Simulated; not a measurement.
# C2H6BClS at 11 levels of theory: results, times and hardware

C2H6BClS (SMILES CCSBCl) has 11 atoms, and is taken here as neutral and with spin multiplicity 1. A run at the CCSD(T)/def2-TZVPP level (261 basis functions) finished in 2.5 min, on 4 threads of an Arm Neoverse V2.

Neighbour distances include: C–S 1.82 Å, B–Cl 1.75 Å, B–S 1.76 Å, C–C 1.51 Å. Single points, run with an electronic-structure code. Each run used 4 threads of an Arm Neoverse V2.

| Method | Basis | Energy (hartree) | Correlation energy (hartree) | HOMO–LUMO gap (eV) | Dipole (D) | Wall time | Notes |
| --- | --- | --- | --- | --- | --- | --- | --- |
| LDA | def2-TZVPP (261 functions) | −959.29722 | – | 4.54 | – | 1.2 s |  |
| BLYP-D4 | def2-TZVPP (261 functions) | −963.14808 | – | 4.64 | – | 1.9 s |  |
| B97M-V | def2-TZVPP (261 functions) | −962.99369 | – | 5.28 | – | 10 s |  |
| r²SCAN-D4 | def2-TZVPP (261 functions) | −963.07602 | – | 5.15 | 1.83 | 5.0 s | also forces |
| BHLYP-D4 | def2-TZVPP (261 functions) | −963.14250 | – | 8.75 | – | 3.2 s |  |
| HSE06-D4 | def2-TZVPP (261 functions) | −962.75928 | – | 5.92 | – | 3.5 s |  |
| PBE0-D4 | def2-TZVPP (261 functions) | −962.78187 | – | 6.70 | – | 3.2 s |  |
| B2PLYP | def2-TZVPP (261 functions) | −962.83691 | – | – | – | 6.0 s | 13 frozen orbitals |
| MP2 | def2-QZVPP (491 functions) | −961.98534 | −0.88324 | – | – | 23 s | 13 frozen orbitals |
| RPA@PBE | def2-TZVPP (261 functions) | −962.40506 | −1.38734 | – | – | 4.9 s | 13 frozen orbitals |
| CCSD(T) | def2-TZVPP (261 functions) | −961.99119 | −0.91760 | – | – | 2.5 min | 13 frozen orbitals |

On like hardware and at like settings, B2PLYP/def2-TZVPP took about 4.8 times as long as LDA/def2-TZVPP, RPA@PBE/def2-TZVPP about 3.9 times and CCSD(T)/def2-TZVPP about 120 times. No ratio to LDA/def2-TZVPP is drawn for r²SCAN-D4/def2-TZVPP or MP2/def2-QZVPP, since the runs differ in settings.

The CCSD(T)/def2-TZVPP run was launched with `dft run in.yaml --threads 4 --pin off --events-out ev --progress --plain --max-ram 10444MiB`.

Times are wall-clock times, each measured once on a host shared with other jobs, which makes it rough. The program was a development build of December 2026, and later builds may differ in speed. Unless noted, its times include a search for a lower state from other starts. Results belong to these settings; their convergence is not shown here.
